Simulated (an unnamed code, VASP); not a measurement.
# The cost of calculations on LuBr3

The system is a crystal of composition LuBr3. A relaxation of cell and atoms at the r²SCAN+rVV10 level (8 atoms, 4×4×4 k mesh) finished in 28 s in the unnamed code, on 4 threads of an Intel Xeon 6975P-C (Granite Rapids).

Starting cell: 8 atoms, space group R-3c, edges of 7.319 Å, angles of 55.1°, 30.69 Å³ per atom. Relaxation of cell and atoms, computed with the unnamed code. Settings: plane waves to 500 eV with PAW; a 4×4×4 k mesh; no spin polarisation. r²SCAN+rVV10 took 28 s on 4 threads of an Intel Xeon 6975P-C (Granite Rapids). Result: relaxed volume 30.61 Å³/atom, gap 4.15 eV.

Another cell: 8 atoms, space group R-3c, edges of 7.318, 7.317 and 7.318 Å, angles of 55°, 30.63 Å³ per atom. Single point with forces and stress, run with VASP 6.6.1. Settings: plane waves to 600 eV with PAW (Br, Lu); a 4×4×4 k mesh; no spin polarisation; PBEsol with 1 MPI rank on an Intel Xeon. Result: gap 3.61 eV, pressure 0.1 GPa, largest force 0.016 eV/Å.

The r²SCAN+rVV10 run was launched with `dft run input.yaml --threads 4 --pin off --max-ram 4608MiB --backend cpu --events-out ev --progress --plain --runs-dir out`.

Times are wall-clock times, each measured once on a shared host, where other jobs can slow it. The times of the unnamed code are those of a development build of December 2026. Gaps are read on the k mesh, which can miss the band edges. Results belong to these settings; their convergence is not shown here.
